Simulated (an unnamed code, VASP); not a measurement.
# SnF2: results and run times by method

The system is a crystal of composition SnF2. A relaxation of cell and atoms at the r²SCAN+rVV10 level (12 atoms, 6×4×4 k mesh) finished in 57 s in the unnamed code, on one NVIDIA H100 GPU and 2 threads of an AMD EPYC 7R13 (Zen 3).

Starting cell: 12 atoms, space group P2_12_12_1, edges of 4.934, 5.189 and 8.264 Å, angles of 90°, 17.63 Å³ per atom. Relaxation of cell and atoms, run with the unnamed code. Settings: plane waves to 500 eV with PAW; a 6×4×4 k mesh; no spin polarisation. r²SCAN+rVV10 took 57 s on one NVIDIA H100 GPU and 2 threads of an AMD EPYC 7R13 (Zen 3). Result: relaxed volume 17.00 Å³/atom, gap 3.65 eV.

Starting cell: 12 atoms, space group P2_12_12_1, edges of 4.989, 5.139 and 8.478 Å, angles of 90°, 18.11 Å³ per atom. Relaxation of cell and atoms, run with VASP 6.6.1. Settings: plane waves to 520 eV with PAW (F, Sn_d); a 6×5×3 k mesh; no spin polarisation; PBE. Result: relaxed volume 19.16 Å³/atom, gap 3.34 eV.

Each time is the wall time of a single run on a shared host, where other jobs can slow it. Other jobs may have used the GPU too. The times of the unnamed code are those of a development build of December 2026. Gaps are read on the k mesh, which can miss the band edges. The results hold for the settings shown, and need not be converged.
